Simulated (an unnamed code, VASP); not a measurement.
How long does HSE06 take for B32N32H?

The system is a supercell of composition B32N32H with a charge of −1 per cell. A run at the HSE06 level (65 atoms, 1×1×1 shifted k mesh) needed 60 min in VASP, with 4 MPI ranks on an Intel Xeon Platinum 8488C (Sapphire Rapids).

Cell: 65 atoms, edges of 7.212 Å, angles of 90°, 5.77 Å³ per atom. Single points with forces and stress, run with VASP 6.6.1. Settings: plane waves to 520 eV with PAW (B, H, N); a 1×1×1 shifted k mesh; no spin polarisation; symmetry off.

Method  Largest force (eV/Å)  Wall time  Hardware                                                  Notes
PBEsol  0.018                 68 s       1 MPI rank, Intel Xeon 6975P-C (Granite Rapids)
HSE06   0.249                 60 min     4 MPI ranks, Intel Xeon Platinum 8488C (Sapphire Rapids)  PRECFOCK = Fast; also fields on a grid

No cost ratio is given, since the runs differ in hardware and settings. The time of HSE06 includes a first step with PBE, which took 1.8 min.

The starting cell is the same as above. Relaxation of the atoms, run with the unnamed code. Further output: populations and analysis of states. Settings: plane waves to 420 eV with PAW; a 1×1×1 shifted k mesh; no spin polarisation; symmetry off. HSE06 result: gap 4.60 eV.

Each step of the HSE06 (VASP) run was launched with:
    mpirun -np 4 vasp_std > vasp.out

Each time is the wall time of a single run on a shared host, where other jobs can slow it. The unnamed code was a development build of December 2026. Gaps lie between the cell's highest filled and lowest empty level on the k mesh. The 1×1×1 mesh is coarse, and a denser one would cost more. The results hold for the settings shown, and need not be converged.
